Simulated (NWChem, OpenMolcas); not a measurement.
# CH8BNSi at 10 levels of theory: results, times and hardware

CH8BNSi (SMILES BN(C)[SiH3]) has 12 atoms, and is taken here as neutral and with spin multiplicity 3, which need not be its ground state. A run at the CCSD(T)/6-31G* level (76 basis functions) took 46 s in OpenMolcas, on 1 thread of an AMD EPYC 7R43 (Zen 3).

Neighbour distances include: Si–N 1.75 Å, C–N 1.46 Å, B–N 1.40 Å, Si–H 1.48 to 1.49 Å. Single points, computed with OpenMolcas 26.06. Settings: 6-31G* (76 functions). Each run used 1 thread of an AMD EPYC 7R43 (Zen 3).

| Method | Energy (hartree) | Dipole (D) | Wall time | Notes |
| --- | --- | --- | --- | --- |
| BLYP | −411.72507 | 4.58 | 2.2 min | unrestricted |
| PBE | −411.47292 | 4.57 | 2.4 min | unrestricted |
| M06-L | −411.78974 | 5.45 | 2.7 min | unrestricted |
| r²SCAN | −411.70064 | 5.77 | 2.3 min | unrestricted |
| HF | −410.41008 | 6.25 | 9.0 s | unrestricted |
| B3LYP | −411.83165 | 6.30 | 93 s | unrestricted |
| M06-2X | −411.70700 | 6.27 | 2.2 min | unrestricted |
| PBE0 | −411.52589 | 6.31 | 88 s | unrestricted |
| CCSD(T) | −410.89502 | – | 46 s | 8 frozen orbitals; restricted open-shell |

At the same numerical settings on the same kind of machine, r²SCAN took about as long as PBE, and PBE0 about 0.62 times as long. A ratio under one can come from fewer iterations or a quieter host. No ratio to PBE is drawn for CCSD(T), since the runs differ in settings.

The geometry is the same as above. Single points, computed with NWChem 7.3.0. Settings: 6-31G* (76 functions); unrestricted. Each one ran with 1 thread of an AMD EPYC 9R45 (Zen 5).

| Method | Energy (hartree) | Correlation energy (hartree) | Dipole (D) | Notes |
| --- | --- | --- | --- | --- |
| HF | −410.41008 | – | 6.25 |  |
| B3LYP | −411.83165 | – | 6.30 |  |
| MP2 | −410.81966 | −0.40958 | – | 8 frozen orbitals |

No ratio to HF is drawn for B3LYP or MP2, since the runs differ in settings.

The CCSD(T) run was launched with `pymolcas calc.input > calc.log`.

Times are wall-clock times, each measured once on a shared host, where other jobs can slow it. The results hold for the settings shown, and need not be converged.
